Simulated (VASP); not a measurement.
# The cost of calculations on RuHg2

The system is a crystal of composition RuHg2. A run at the HSE06 level (3 atoms, 3×3×4 k mesh) took 21 min in VASP, with 1 MPI rank on an Intel Xeon Platinum 8488C (Sapphire Rapids).

Cell: 3 atoms, space group P4/mmm, edges of 4.627, 4.627 and 3.048 Å, angles of 90°, 21.76 Å³ per atom. Single point with forces and stress, computed with VASP 6.6.1. Settings: plane waves to 520 eV with PAW (Hg, Ru_pv); a 3×3×4 k mesh; no spin polarisation. HSE06 took 21 min with 1 MPI rank on an Intel Xeon Platinum 8488C (Sapphire Rapids). Result: no gap, pressure −2.8 GPa.

The time of HSE06 includes a first step with PBE, which took 11 s.

Another cell: 3 atoms, space group P4/mmm, edges of 4.589, 4.589 and 3.023 Å, angles of 90°, 21.23 Å³ per atom. Single point with forces and stress, run with VASP 6.6.1. Settings: plane waves to 550 eV with PAW (Hg, Ru_pv); a 7×7×11 k mesh; no spin polarisation. r²SCAN took 4.4 min with 1 MPI rank on an AMD EPYC 7R13 (Zen 3). Result: no gap, pressure 1.0 GPa.

The time of r²SCAN includes a first step with PBE, which took 63 s. A busy host probably lengthened the run of r²SCAN.

Each step of the HSE06 run was launched with `mpirun -np 1 vasp_std > vasp.out`.

Times are wall-clock times, each measured once on a shared host, where other jobs can slow it. The 3×3×4 mesh is coarse, and a denser one would cost more. Results belong to these settings; their convergence is not shown here.
